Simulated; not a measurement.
# TaRh3N4 at 2 levels of theory: results, times and hardware

The system is a crystal of composition TaRh3N4. A run at the r²SCAN level (8 atoms, 8×8×8 k mesh) needed 4.0 min, on 1 thread of an AMD EPYC 9R45 (Zen 5).

Cell: 8 atoms, space group Cm, edges of 4.597, 4.597 and 4.556 Å, angles of 90.7°, 90.7° and 91.9°, 12.03 Å³ per atom. Single points with forces, stress, bands on a path, DOS, Bader charges, populations and fields on a grid, run with an electronic-structure code. Settings: an 8×8×8 k mesh; no spin polarisation. Each run used 1 thread of an AMD EPYC 9R45 (Zen 5).

| Method | Basis | Gap (eV) | Pressure (GPa) | Largest force (eV/Å) | Wall time |
| --- | --- | --- | --- | --- | --- |
| PBE | PAW, 420 eV | none | 0.0 | 0.006 | 2.7 min |
| r²SCAN | PAW, 500 eV | none | −4.2 | 0.199 | 4.0 min |

No cost ratio is given, since the runs differ in settings.

The r²SCAN run was launched with `dft run input.yaml --threads 1 --pin off --max-ram 2560MiB --backend cpu --events-out ev --progress --plain --runs-dir out`.

Times are wall-clock times, each measured once on a host shared with other jobs, which makes it rough. The program was a development build of December 2026, and later builds may differ in speed. Results belong to these settings; their convergence is not shown here.
